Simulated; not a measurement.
# Gd2Sn2O7: results and run times by method

The system is a periodic cell of composition Gd2Sn2O7. A run at the r²SCAN level (22 atoms, 4×4×4 k mesh) finished in 32 s, on 8 threads of an Arm Neoverse V2. Every run below took under a minute.

Cell: 22 atoms, space group Fd-3m, edges of 7.417 Å, angles of 60°, 13.11 Å³ per atom. Single points with forces, stress and populations, computed with an electronic-structure code. Settings: spin-polarised.
- PBE+U (plane waves to 420 eV with PAW; 3×3×3 mesh; U = 6 eV on Gd): 24 s on 8 threads of an Intel Xeon at 2.7 GHz; gap 2.91 eV, pressure 5.1 GPa, largest force 0.205 eV/Å, net moment 28.00 μB
- r²SCAN (plane waves to 500 eV with PAW (an earlier set); 4×4×4 mesh; also field gradients): 32 s on 8 threads of an Arm Neoverse V2; gap 3.51 eV, pressure −0.7 GPa, largest force 0.043 eV/Å, net moment 28.00 μB

No cost ratio is given, since the runs differ in hardware and settings.

The r²SCAN run was launched with `dft run input.yaml --threads 8 --pin off --max-ram 20480MiB --backend cpu --events-out ev --progress --plain --runs-dir out`.

Each time is the wall time of a single run on a shared host, where other jobs can slow it. The times of the program are those of a development build of December 2026. With spin, its times can include a search for a lower state. Gaps are read on the k mesh, which can miss the band edges. Some runs may not have reached the lowest state. The results hold for the settings shown, and need not be converged.
